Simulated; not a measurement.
# How long does r²SCAN take for AlBGeH4Cl2?

AlBGeH4Cl2 (SMILES [BH3-][GeH+][Al]([Cl])[Cl]) has 9 atoms, and is taken here as neutral and with spin multiplicity 1. A run at the r²SCAN-D4/def2-SVP level (120 basis functions) took 1.9 s, on 2 threads of an Intel Xeon 6975P-C (Granite Rapids). Every run below took under ten seconds.

Neighbour distances include: Al–Ge 2.49 Å, B–Ge 2.09 Å, Al–Cl 2.04 Å, Ge–H 1.64 Å. Single points, computed with an electronic-structure code. Each one ran with 2 threads of an Intel Xeon 6975P-C (Granite Rapids).

| Method | Basis | Energy (hartree) | HOMO–LUMO gap (eV) | Wall time | Notes |
| --- | --- | --- | --- | --- | --- |
| r²SCAN-D4 | def2-SVP (120 functions) | −3266.42161 | 2.56 | 1.9 s | no search from other starts |
| HF | STO-3G (54 functions) | −3226.74854 | – | 0.40 s |  |

No ratio is drawn from the two times, since the runs differ in settings.

The r²SCAN-D4/def2-SVP run was launched with `dft run input.yaml --threads 2 --pin off --max-ram 4350MiB --events-out events.jsonl --progress --plain --runs-dir runs`.

Times are wall-clock times, each measured once on a shared host, where other jobs can slow it. The times of the program are those of a development build of December 2026. Unless noted, its times include a search for a lower state from other starts. Results belong to these settings; their convergence is not shown here.
